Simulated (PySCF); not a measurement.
# Sm2S3: results and run times by method

Sm2S3 has 5 atoms, and is taken here as neutral and with spin multiplicity 1. A run at the PBE0 level (120 basis functions) finished in 7.6 s in PySCF, on 2 threads of an Arm Neoverse V2, building on an earlier run. Every run below took under a minute.

Neighbour distances: Sm–Sm 4.89 Å, Sm–S 2.38 to 2.62 Å. Single points with forces, computed with PySCF 2.14.0. Settings: Sm lcecp-1-SVP with ECP51, S def2-SVP (120 functions); density fitting; 5 f electrons in the core, outside the multiplicity; started from an earlier run. Each run used 2 threads of an Arm Neoverse V2.

| Method | Energy (hartree) | HOMO–LUMO gap (eV) | Dipole (D) | Wall time |
| --- | --- | --- | --- | --- |
| TPSS | −1263.90306 | 1.84 | 11.98 | 10 s |
| CAM-B3LYP | −1263.74409 | 4.88 | 13.00 | 11 s |
| PBE0 | −1263.38316 | 3.19 | 12.51 | 7.6 s |
| TPSSh | −1263.86670 | 2.45 | 12.41 | 9.9 s |

No ratio to TPSS is drawn for CAM-B3LYP, PBE0 or TPSSh, because of a start from an earlier run.

The PBE0 run was launched with `OMP_NUM_THREADS=2 python run.py`.

Times are wall-clock times, each measured once on a shared host, where other jobs can slow it. The results hold for the settings shown, and need not be converged.
